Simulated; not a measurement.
TiHOF3: results and run times by method

TiHOF3 has 6 atoms, and is taken here with a charge of −1 and with spin multiplicity 2. A run at the PBE0-D4/def2-TZVPD level (217 basis functions) took 19 s, on 4 threads of an Arm Neoverse V1, building on an earlier run.

Neighbour distances: Ti–F 1.75 Å, Ti–O 1.77 Å, O–H 0.97 Å. Single points, computed with an electronic-structure code. Settings: def2-TZVPD (217 functions); unrestricted; no search from other starts; started from an earlier run. Each one ran with 4 threads of an Arm Neoverse V1.

Method     Energy (hartree)  Wall time
PBE-D4     −1224.73383       11 s
r²SCAN-D4  −1225.11887       23 s
PBE0-D4    −1224.72791       19 s

No ratio to PBE-D4 is drawn for r²SCAN-D4 or PBE0-D4, because of a start from an earlier run. The highest filled level lies above zero in at least one run, where the extra charge is then held only by the finite basis.

The PBE0-D4 run was launched with:
    dft run in.yaml --threads 4 --pin off --events-out ev --progress --plain --max-ram 3916MiB

Each time is the wall time of a single run on a host shared with other jobs, which makes it rough. The times of the program are those of a development build of December 2026. Results belong to these settings; their convergence is not shown here.
